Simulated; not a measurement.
# C14H24O6: results and run times by method

C14H24O6 has 44 atoms, and is taken here with a charge of +1 and with spin multiplicity 2. A run at the PBE0-D4/def2-TZVP level (764 basis functions) needed 11 s, on one NVIDIA H100 GPU and 2 threads of an AMD EPYC 7R13 (Zen 3). Every run below took under a minute.

Neighbour distances: C–O 1.22 to 1.46 Å, C–C 1.51 to 1.54 Å, C–H 1.10 to 1.11 Å. Single points, run with an electronic-structure code. Settings: def2-TZVP (764 functions); unrestricted; no search from other starts; density fitting. Hardware for each run: one NVIDIA H100 GPU and 2 threads of an AMD EPYC 7R13 (Zen 3).

| Method | Energy (hartree) | Wall time | Notes |
| --- | --- | --- | --- |
| PBE-D4 | −998.27299 | 7.5 s | started from an earlier run |
| PBE0-D4 | −998.29380 | 11 s |  |
| ωB97M-V | −998.99218 | 23 s | started from an earlier run |

No ratio to PBE-D4 is drawn for PBE0-D4 or ωB97M-V, because of different settings or a start from an earlier run.

The PBE0-D4 run was launched with `dft run in.yaml --threads 2 --pin off --events-out ev --progress --plain --max-ram 32768MiB --backend cuda --devices 0, --max-vram 18GiB`.

Each time is the wall time of a single run on a shared host, where other jobs can slow it. Other jobs may have used the GPU too. The times of the program are those of a development build of December 2026. The results hold for the settings shown, and need not be converged.
